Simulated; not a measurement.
# ScRu2Si2: results and run times by method

The system is a crystal of composition ScRu2Si2. A relaxation of cell and atoms at the r²SCAN level (5 atoms, 8×8×8 k mesh) finished in 66 s, on 1 thread of an Arm Neoverse V2. Every run below took under five minutes.

Starting cell: 5 atoms, space group I4/mmm, edges of 5.496 Å, angles of 136.4°, 136.4° and 63.4°, 15.61 Å³ per atom. Relaxation of cell and atoms, computed with an electronic-structure code. Settings: plane waves to 500 eV with PAW; an 8×8×8 k mesh; no spin polarisation. r²SCAN took 66 s on 1 thread of an Arm Neoverse V2. Result: relaxed volume 15.64 Å³/atom, no gap.

Starting cell: 5 atoms, space group I4/mmm, edges of 5.473 Å, angles of 136.5°, 136.5° and 63.2°, 15.34 Å³ per atom. Relaxation of cell and atoms, computed with an electronic-structure code. Settings: plane waves to 420 eV with PAW; an 8×8×8 k mesh; no spin polarisation. PBEsol took 42 s on 1 thread of an Intel Xeon Platinum 8488C (Sapphire Rapids). Result: relaxed volume 15.47 Å³/atom, no gap.

The r²SCAN run was launched with `dft run input.yaml --threads 1 --pin off --max-ram 2560MiB --backend cpu --events-out ev --progress --plain --runs-dir out`.

Times are wall-clock times, each measured once on a shared host, where other jobs can slow it. The times of the program are those of a development build of December 2026. Results belong to these settings; their convergence is not shown here.
